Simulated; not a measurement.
# GaGeNH4O at 2 levels of theory: results, times and hardware

GaGeNH4O has 8 atoms, and is taken here as neutral and with spin multiplicity 1. A run at the r²SCAN-D4/def2-SVP level (112 basis functions) needed 2.3 s, on 2 threads of an Intel Xeon Platinum 8259CL (Cascade Lake). Every run below took under ten seconds.

Neighbour distances include: Ga–Ge 2.96 Å, Ge–O 1.60 Å, Ga–O 2.13 Å, Ga–N 1.82 Å. Single points, run with an electronic-structure code. Hardware for each run: 2 threads of an Intel Xeon Platinum 8259CL (Cascade Lake).
- r²SCAN-D4 (def2-SVP, 112 functions; no search from other starts): 2.3 s; energy −4133.56455 hartree, HOMO–LUMO gap 2.02 eV
- HF (STO-3G, 50 functions): 0.65 s; energy −4082.54202 hartree

No ratio is drawn from the two times, since the runs differ in settings.

The r²SCAN-D4/def2-SVP run was launched with `dft run input.yaml --threads 2 --pin off --max-ram 4350MiB --events-out events.jsonl --progress --plain --runs-dir runs`.

Each time is the wall time of a single run on a host shared with other jobs, which makes it rough. The times of the program are those of a development build of December 2026. Unless noted, its times include a search for a lower state from other starts. The results hold for the settings shown, and need not be converged.
